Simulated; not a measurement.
CH3ClMg at 4 levels of theory: results, times and hardware

CH3ClMg has 6 atoms, and is taken here with a charge of −1 and with spin multiplicity 2. A run at the CCSD(T)/def2-TZVPD level (145 basis functions) needed 73 s, on 4 threads of an Intel Xeon at 2.5 GHz, building on an earlier run.

Neighbour distances: Mg–Cl 2.19 Å, Mg–C 2.07 Å, C–H 1.09 Å. Single points, run with an electronic-structure code. Settings: def2-TZVPD (145 functions); unrestricted. Each one ran with 4 threads of an Intel Xeon at 2.5 GHz.

Method     Energy (hartree)  Correlation energy (hartree)  Wall time  Notes
PBE-D4     −699.91859        –                             3.4 s      no search from other starts; started from an earlier run
r²SCAN-D4  −700.20370        –                             6.0 s      no search from other starts; started from an earlier run
PBE0-D4    −699.97977        –                             8.6 s
CCSD(T)    −699.43905        −0.63869                      73 s       7 frozen orbitals; no search from other starts; started from an earlier run

No ratio to PBE-D4 is drawn for r²SCAN-D4, PBE0-D4 or CCSD(T), because of different settings or a start from an earlier run. The highest filled level lies above zero in at least one run, where the extra charge is then held only by the finite basis.

The CCSD(T) run was launched with:
    dft run in.yaml --threads 4 --pin off --events-out ev --progress --plain --max-ram 3916MiB

Times are wall-clock times, each measured once on a host shared with other jobs, which makes it rough. The times of the program are those of a development build of December 2026. Unless noted, its times include a search for a lower state from other starts. Results belong to these settings; their convergence is not shown here.
